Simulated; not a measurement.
Timings for ZrNH2: PBE, CCSDT(Q) and more

ZrNH2 has 4 atoms, and is taken here as neutral and with spin multiplicity 4, which need not be its ground state. A run at the CCSDT(Q)/def2-TZVPP level (115 basis functions) finished in 1.9 min, on one NVIDIA H100 GPU and 2 threads of an AMD EPYC 7R13 (Zen 3). Every run below took under five minutes.

Neighbour distances: Zr–N 1.98 Å, N–H 1.01 Å. Single points, computed with an electronic-structure code. Settings: core potential.

Method    Basis                       Energy (hartree)  Correlation energy (hartree)  Dipole (D)  Wall time  Hardware                                            Notes
PBE       def2-TZVPP (115 functions)  −102.88891        –                             –           35 s       1 × NVIDIA H100 + 2 threads, AMD EPYC 7R13 (Zen 3)  unrestricted
r²SCAN    def2-TZVPP (115 functions)  −102.93911        –                             0.24        26 s       1 × NVIDIA H100 + 2 threads, AMD EPYC 7R13 (Zen 3)  unrestricted; also forces
HF        def2-TZVPP (115 functions)  −102.13106        –                             –           13 s       1 thread, AMD EPYC 7R13 (Zen 3)                     unrestricted
B3LYP     def2-TZVPP (115 functions)  −102.96235        –                             –           9.0 s      1 × NVIDIA H100 + 2 threads, AMD EPYC 7R13 (Zen 3)  unrestricted
PBE0      def2-TZVPP (115 functions)  −102.86921        –                             0.18        12 s       1 × NVIDIA H100 + 2 threads, AMD EPYC 7R13 (Zen 3)  unrestricted; also forces
r²SCANh   def2-TZVPP (115 functions)  −102.92174        –                             –           19 s       1 × NVIDIA H100 + 2 threads, AMD EPYC 7R13 (Zen 3)  unrestricted
B2PLYP    def2-TZVPP (115 functions)  −102.73832        –                             –           20 s       1 × NVIDIA H100 + 2 threads, AMD EPYC 7R13 (Zen 3)  5 frozen orbitals; unrestricted
MP2       def2-mTZVP (58 functions)   −102.31952        −0.21089                      –           11 s       1 thread, Arm Neoverse V1                           5 frozen orbitals; restricted open-shell
RPA@PBE   def2-TZVPP (115 functions)  −102.59213        −0.49211                      –           18 s       1 × NVIDIA H100 + 2 threads, AMD EPYC 7R13 (Zen 3)  5 frozen orbitals; unrestricted
BCCD(T)   def2-SVP (55 functions)     −102.28444        −0.24195                      –           3.7 s      1 thread, Arm Neoverse V1                           5 frozen orbitals; restricted open-shell; no search from other starts
CCSDT(Q)  def2-TZVPP (115 functions)  −102.42926        −0.29819                      –           1.9 min    1 × NVIDIA H100 + 2 threads, AMD EPYC 7R13 (Zen 3)  5 frozen orbitals; unrestricted

No ratio to PBE/def2-TZVPP is drawn for the higher levels, because of different hardware or settings or searches for a lower state.

The CCSDT(Q)/def2-TZVPP run was launched with:
    dft run in.yaml --threads 2 --pin off --events-out ev --progress --plain --max-ram 24576MiB --backend cuda --devices 0, --max-vram 18GiB

Times are wall-clock times, each measured once on a host shared with other jobs, which makes it rough. Other jobs may have used the GPU too. The times of the program are those of a development build of December 2026. Unless noted, its times include a search for a lower state from other starts. Results belong to these settings; their convergence is not shown here.
